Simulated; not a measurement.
# What HF and r²SCAN cost for C2H7B2

C2H7B2 has 11 atoms, and is taken here with a charge of +1 and with spin multiplicity 1. A run at the r²SCAN-D4/def2-SVP level (91 basis functions) finished in 1.5 s, on 2 threads of an Arm Neoverse V1.

Neighbour distances include: C–C 1.43 Å, B–C 1.65 to 1.70 Å, B–B 1.62 Å, C–H 1.08 Å. Single points, computed with an electronic-structure code. Hardware for each run: 2 threads of an Arm Neoverse V1.

| Method | Basis | Energy (hartree) | Wall time | Notes |
| --- | --- | --- | --- | --- |
| r²SCAN-D4 | def2-SVP (91 functions) | −129.56144 | 1.5 s | no search from other starts |
| HF | STO-3G (27 functions) | −127.30946 | 0.12 s |  |

No cost ratio is given, since the runs differ in settings.

The r²SCAN-D4/def2-SVP run was launched with `dft run input.yaml --threads 2 --pin off --max-ram 4350MiB --events-out events.jsonl --progress --plain --runs-dir runs`.

Each time is the wall time of a single run on a host shared with other jobs, which makes it rough. The program was a development build of December 2026, and later builds may differ in speed. Unless noted, its times include a search for a lower state from other starts. Results belong to these settings; their convergence is not shown here.
